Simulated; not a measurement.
# LuCu2 at 2 levels of theory: results, times and hardware

The system is a crystal of composition LuCu2. A relaxation of cell and atoms at the r²SCAN level (6 atoms, 10×10×10 k mesh) took 10 min, on 4 threads of an Intel Xeon at 2.5 GHz (Skylake/Cascade Lake).

Starting cell: 6 atoms, space group Imma, edges of 5.366 Å, angles of 133.3°, 103.5° and 94.7°, 17.14 Å³ per atom. Relaxations of cell and atoms, computed with an electronic-structure code. Settings: a 10×10×10 k mesh; no spin polarisation.

| Method | Basis | Relaxed volume (Å³/atom) | Gap (eV) | Wall time | Hardware |
| --- | --- | --- | --- | --- | --- |
| PBE | PAW, 420 eV | 17.13 | none | 6.6 min | 1 thread, Arm Neoverse V2 |
| r²SCAN | PAW, 500 eV | 16.58 | none | 10 min | 4 threads, Intel Xeon at 2.5 GHz (Skylake/Cascade Lake) |

No cost ratio is given, since the runs differ in hardware and settings.

The r²SCAN run was launched with `dft run input.yaml --threads 4 --pin off --max-ram 8192MiB --backend cpu --events-out ev --progress --plain --runs-dir out`.

Times are wall-clock times, each measured once on a host shared with other jobs, which makes it rough. The program was a development build of December 2026, and later builds may differ in speed. Results belong to these settings; their convergence is not shown here.
